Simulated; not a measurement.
The cost of calculations on C2HSi

C2HSi has 4 atoms, and is taken here with a charge of +1 and with spin multiplicity 1. A run at the CCSD(T)/def2-QZVPP level (214 basis functions) took 65 s, on 1 thread of an Arm Neoverse N1. Every run below took under five minutes.

Neighbour distances: Si–C 1.84 to 1.88 Å, C–C 1.30 Å, C–H 1.08 Å. Single points, run with an electronic-structure code.

Method         Basis                       Energy (hartree)  Correlation energy (hartree)  HOMO–LUMO gap (eV)  Wall time  Hardware                   Notes
PBE            cc-pVDZ (51 functions)      −365.59936        –                             –                   2.4 s      1 thread, Arm Neoverse V1  unrestricted
r²SCAN         cc-pVDZ (51 functions)      −365.76422        –                             –                   11 s       1 thread, Arm Neoverse V1  unrestricted; also forces
HF             cc-pVDZ (51 functions)      −364.82262        –                             10.13               1.3 s      1 thread, Arm Neoverse V1  also forces
B3LYP          cc-pVDZ (51 functions)      −365.86280        –                             –                   2.0 s      1 thread, Arm Neoverse V1  unrestricted
HSE06          cc-pVDZ (51 functions)      −365.61426        –                             –                   2.4 s      1 thread, Arm Neoverse V1  unrestricted
PBE0           cc-pVDZ (51 functions)      −365.62455        –                             –                   0.84 s     1 thread, Arm Neoverse V1
B2PLYP         cc-pVDZ (51 functions)      −365.64708        –                             –                   4.0 s      1 thread, Arm Neoverse V1  7 frozen orbitals; unrestricted
MP2            cc-pVDZ (51 functions)      −365.13278        −0.31017                      –                   0.39 s     1 thread, Arm Neoverse V1  7 frozen orbitals
RPA@PBE        cc-pVDZ (51 functions)      −365.31552        −0.51696                      –                   4.8 s      1 thread, Arm Neoverse V1  7 frozen orbitals; unrestricted
MRCISD+Q(8,8)  cc-pVDZ (51 functions)      −365.17673        –                             –                   15 s       1 thread, Arm Neoverse V1  frozen core
CCSD(T)        cc-pVDZ (51 functions)      −365.17724        −0.35462                      –                   2.0 s      1 thread, Arm Neoverse V1  7 frozen orbitals; also forces
CCSD(T)        def2-QZVPP (214 functions)  −365.29966        −0.43463                      –                   65 s       1 thread, Arm Neoverse N1  7 frozen orbitals
BCCD(T)        cc-pVDZ (51 functions)      −365.17730        −0.35468                      –                   1.0 s      1 thread, Arm Neoverse V1  7 frozen orbitals
CCSDT(Q)       cc-pVDZ (51 functions)      −365.17972        −0.35710                      –                   13 s       1 thread, Arm Neoverse V1  7 frozen orbitals

At the same numerical settings on the same kind of machine, BCCD(T)/cc-pVDZ took about 0.07 times as long as MRCISD+Q(8,8)/cc-pVDZ, and CCSDT(Q)/cc-pVDZ about 0.83 times. A ratio under one can come from fewer iterations or a quieter host. No ratio to MRCISD+Q(8,8)/cc-pVDZ is drawn for CCSD(T)/cc-pVDZ or CCSD(T)/def2-QZVPP, since the runs differ in hardware or settings. CCSDT(Q)/cc-pVDZ lies 2.48 millihartree below CCSD(T)/cc-pVDZ.

The CCSD(T)/def2-QZVPP run was launched with:
    dft run in.yaml --threads 1 --pin off --events-out ev --progress --plain --max-ram 2393MiB

Each time is the wall time of a single run on a host shared with other jobs, which makes it rough. The program was a development build of December 2026, and later builds may differ in speed. Unless noted, its times include a search for a lower state from other starts. Results belong to these settings; their convergence is not shown here.
